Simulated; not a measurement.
# CH6AlFSi at 11 levels of theory: results, times and hardware

CH6AlFSi (SMILES F[SiH2][CH2][AlH2]) has 10 atoms, and is taken here as neutral and with spin multiplicity 1. A run at the CCSD(T)/def2-TZVPP level (230 basis functions) finished in 1.9 min, on 2 threads of an Arm Neoverse V1. Every run below took under five minutes.

Neighbour distances include: Si–F 1.60 Å, Si–C 1.84 Å, Al–C 1.95 Å, Si–H 1.49 Å. Single points, run with an electronic-structure code. Each one ran with 2 threads of an Arm Neoverse V1.

| Method | Basis | Energy (hartree) | Correlation energy (hartree) | HOMO–LUMO gap (eV) | Dipole (D) | Wall time | Notes |
| --- | --- | --- | --- | --- | --- | --- | --- |
| BLYP-D4 | def2-TZVPP (230 functions) | −673.59008 | – | 4.70 | – | 3.2 s |  |
| revPBE-D4 | def2-TZVPP (230 functions) | −673.46611 | – | 4.80 | – | 3.1 s |  |
| B97M-V | def2-TZVPP (230 functions) | −673.45445 | – | 5.23 | – | 13 s |  |
| r²SCAN-D4 | def2-TZVPP (230 functions) | −673.49368 | – | 5.34 | 1.39 | 8.0 s | also forces |
| HSE06-D4 | def2-TZVPP (230 functions) | −673.21175 | – | 6.00 | – | 4.6 s |  |
| PBE0-D4 | def2-TZVPP (230 functions) | −673.23189 | – | 6.77 | – | 4.3 s |  |
| r²SCANh-D4 | def2-TZVPP (230 functions) | −673.48421 | – | 6.07 | – | 8.0 s |  |
| B2PLYP | def2-TZVPP (230 functions) | −673.28433 | – | – | – | 7.5 s | 12 frozen orbitals |
| MP2 | def2-QZVPP (434 functions) | −672.50246 | −0.68340 | – | – | 28 s | 12 frozen orbitals |
| RPA@PBE | def2-TZVPP (230 functions) | −672.82939 | −1.08688 | – | – | 7.0 s | 12 frozen orbitals |
| CCSD(T) | def2-TZVPP (230 functions) | −672.49250 | −0.69687 | – | – | 1.9 min | 12 frozen orbitals |

At the same numerical settings on the same kind of machine, B2PLYP/def2-TZVPP took about 2.4 times as long as BLYP-D4/def2-TZVPP, RPA@PBE/def2-TZVPP about 2.2 times and CCSD(T)/def2-TZVPP about 36 times. No ratio to BLYP-D4/def2-TZVPP is drawn for r²SCAN-D4/def2-TZVPP or MP2/def2-QZVPP, since the runs differ in settings.

The CCSD(T)/def2-TZVPP run was launched with `dft run in.yaml --threads 2 --pin off --events-out ev --progress --plain --max-ram 4352MiB`.

Times are wall-clock times, each measured once on a shared host, where other jobs can slow it. The program was a development build of December 2026, and later builds may differ in speed. Unless noted, its times include a search for a lower state from other starts. Results belong to these settings; their convergence is not shown here.
